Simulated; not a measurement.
# The cost of calculations on C3F5

C3F5 has 8 atoms, and is taken here as neutral and with spin multiplicity 2. A run at the CCSD(T)/def2-SVP level (112 basis functions) finished in 30 s, on 8 threads of an Arm Neoverse V2. Every run below took under a minute.

Neighbour distances: C–F 1.31 to 1.35 Å, C–C 1.32 to 1.47 Å. Single points, run with an electronic-structure code. Settings: def2-SVP (112 functions); unrestricted. Hardware for each run: 8 threads of an Arm Neoverse V2.

| Method | Energy (hartree) | Correlation energy (hartree) | Wall time | Notes |
| --- | --- | --- | --- | --- |
| PBE | −612.35804 | – | 0.95 s |  |
| SVWN5 | −608.79764 | – | 0.52 s |  |
| r²SCAN | −612.68355 | – | 2.1 s |  |
| HF | −610.21187 | – | 0.65 s |  |
| B3LYP | −612.94300 | – | 1.2 s |  |
| CAM-B3LYP | −612.78009 | – | 1.2 s |  |
| PBE0-D4 | −612.35737 | – | 1.1 s |  |
| B2PLYP | −612.46289 | – | 1.4 s | 8 frozen orbitals |
| MP2 | −611.46220 | −1.25034 | 0.66 s | 8 frozen orbitals |
| RPA@PBE | −611.98622 | −1.86234 | 1.6 s | 8 frozen orbitals |
| CCSD(T) | −611.52642 | −1.31455 | 30 s | 8 frozen orbitals |

No ratio to PBE is drawn for the higher levels, because of different settings or searches for a lower state. ⟨S²⟩ of the unrestricted determinant reaches 0.94, against 0.75 for a pure spin state. MP2 gives 95 % of the correlation energy of CCSD(T).

The CCSD(T) run was launched with `dft run run.yaml --threads 8 --pin off --max-ram 17400MiB --events-out events.jsonl --progress --plain --runs-dir runs`.

Each time is the wall time of a single run on a shared host, where other jobs can slow it. The program was a development build of December 2026, and later builds may differ in speed. Unless noted, its times include a search for a lower state from other starts. The results hold for the settings shown, and need not be converged.
